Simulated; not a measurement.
# Rb2HfF6 at 3 levels of theory: results, times and hardware

The system is a crystal of composition Rb2HfF6. A run at the PBE0 level (9 atoms, 6×6×2 k mesh) finished in 57 s, on 4 threads of an Intel Xeon Platinum 8488C (Sapphire Rapids). Every run below took under a minute.

Starting cell: 9 atoms, space group P-3m1, edges of 6.134, 6.134 and 4.815 Å, angles of 90°, 90° and 120°, 17.43 Å³ per atom. Relaxations of cell and atoms, computed with an electronic-structure code. Settings: no spin polarisation.
- PBE (plane waves to 420 eV with PAW; 3×3×4 mesh): 33 s on 1 thread of an Arm Neoverse V2; relaxed volume 18.56 Å³/atom, gap 7.06 eV
- r²SCAN (plane waves to 500 eV with PAW (an earlier set); 6×6×6 mesh): 36 s on 4 threads of an Intel Xeon Platinum 8488C (Sapphire Rapids); relaxed volume 17.12 Å³/atom, gap 8.18 eV

No cost ratio is given, since the runs differ in hardware and settings.

Another cell: 9 atoms, space group P-3m1, edges of 6.107, 6.107 and 4.771 Å, angles of 90°, 90° and 120°, 17.12 Å³ per atom. Single point with forces, stress, DOS, Bader charges, populations and fields on a grid, run with an electronic-structure code. Settings: plane waves to 420 eV with PAW (an earlier set); a 6×6×2 k mesh; no spin polarisation. PBE0 took 57 s on 4 threads of an Intel Xeon Platinum 8488C (Sapphire Rapids). Result: gap 10.32 eV, pressure 1.1 GPa, largest force 0.068 eV/Å.

The PBE0 run was launched with `dft run input.yaml --threads 4 --pin off --max-ram 10240MiB --backend cpu --events-out ev --progress --plain --runs-dir out`.

Times are wall-clock times, each measured once on a host shared with other jobs, which makes it rough. The times of the program are those of a development build of December 2026. Gaps are read on the k mesh, which can miss the band edges. The results hold for the settings shown, and need not be converged.
